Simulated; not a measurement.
Timings for SnHOCl2: BLYP, CCSD(T) and more

SnHOCl2 (SMILES [OH][Sn]([Cl])[Cl]) has 5 atoms, and is taken here as neutral and with spin multiplicity 2. A run at the CCSD(T)/def2-TZVPP level (179 basis functions) finished in 14 s, on one NVIDIA H100 GPU and 2 threads of an AMD EPYC 7R13 (Zen 3). Every run below took under a minute.

Neighbour distances: Sn–Cl 2.33 to 2.35 Å, Sn–O 1.96 Å, O–H 0.96 Å. Single points, run with an electronic-structure code. Settings: unrestricted; core potential.

Method     Basis                       Energy (hartree)  Correlation energy (hartree)  Dipole (D)  Wall time  Hardware                                            Notes
BLYP-D4    def2-TZVPP (179 functions)  −1210.63327       –                             –           3.1 s      2 threads, AMD EPYC 7R13 (Zen 3)
revPBE-D4  def2-TZVPP (179 functions)  −1210.55209       –                             –           3.0 s      2 threads, AMD EPYC 7R13 (Zen 3)
B97M-V     def2-TZVPP (179 functions)  −1210.42337       –                             –           11 s       2 threads, AMD EPYC 7R13 (Zen 3)
r²SCAN-D4  def2-TZVPP (179 functions)  −1210.67427       –                             2.38        8.5 s      2 threads, AMD EPYC 7R13 (Zen 3)                    also forces
BHLYP-D4   def2-TZVPP (179 functions)  −1210.58250       –                             –           5.5 s      2 threads, AMD EPYC 7R13 (Zen 3)
HSE06-D4   def2-TZVPP (179 functions)  −1210.29232       –                             –           5.5 s      2 threads, AMD EPYC 7R13 (Zen 3)
PBE0-D4    def2-TZVPP (179 functions)  −1210.31222       –                             –           5.5 s      2 threads, AMD EPYC 7R13 (Zen 3)
PBE-QIDH   def2-TZVPP (179 functions)  −1209.93088       –                             –           7.0 s      2 threads, AMD EPYC 7R13 (Zen 3)                    15 frozen orbitals
MP2        def2-QZVPP (309 functions)  −1209.17708       −1.18644                      –           9.5 s      1 × NVIDIA H100 + 2 threads, AMD EPYC 7R13 (Zen 3)  15 frozen orbitals
RPA@PBE    def2-TZVPP (179 functions)  −1209.29075       −1.40114                      –           6.0 s      2 threads, AMD EPYC 7R13 (Zen 3)                    15 frozen orbitals
CCSD(T)    def2-TZVPP (179 functions)  −1208.93272       −0.97442                      –           14 s       1 × NVIDIA H100 + 2 threads, AMD EPYC 7R13 (Zen 3)  15 frozen orbitals

No ratio to BLYP-D4/def2-TZVPP is drawn for the higher levels, because of different hardware or settings or searches for a lower state.

The CCSD(T)/def2-TZVPP run was launched with:
    dft run in.yaml --threads 2 --pin off --events-out ev --progress --plain --max-ram 32768MiB --backend cuda --devices 0, --max-vram 18GiB

Each time is the wall time of a single run on a host shared with other jobs, which makes it rough. Other jobs may have used the GPU too. The program was a development build of December 2026, and later builds may differ in speed. Unless noted, its times include a search for a lower state from other starts. The results hold for the settings shown, and need not be converged.
